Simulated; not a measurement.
Timings for CFGeO: HF and r²SCAN

CFGeO (SMILES [C][O][Ge][F]) has 4 atoms, and is taken here as neutral and with spin multiplicity 2. A run at the r²SCAN-D4/def2-SVP level (74 basis functions) took 1.6 s, on 1 thread of an Intel Xeon 6975P-C (Granite Rapids).

Neighbour distances: Ge–F 1.82 Å, Ge–O 1.92 Å, C–O 1.18 Å. Single points, run with an electronic-structure code. Settings: unrestricted. Hardware for each run: 1 thread of an Intel Xeon 6975P-C (Granite Rapids).

Method     Basis                    Energy (hartree)  Wall time  Notes
r²SCAN-D4  def2-SVP (74 functions)  −2289.58989       1.6 s      no search from other starts
HF         STO-3G (33 functions)    −2260.93112       0.24 s

No cost ratio is given, since the runs differ in settings.

The r²SCAN-D4/def2-SVP run was launched with:
    dft run input.yaml --threads 1 --pin off --max-ram 2610MiB --events-out events.jsonl --progress --plain --runs-dir runs

Each time is the wall time of a single run on a shared host, where other jobs can slow it. The times of the program are those of a development build of December 2026. Unless noted, its times include a search for a lower state from other starts. The results hold for the settings shown, and need not be converged.
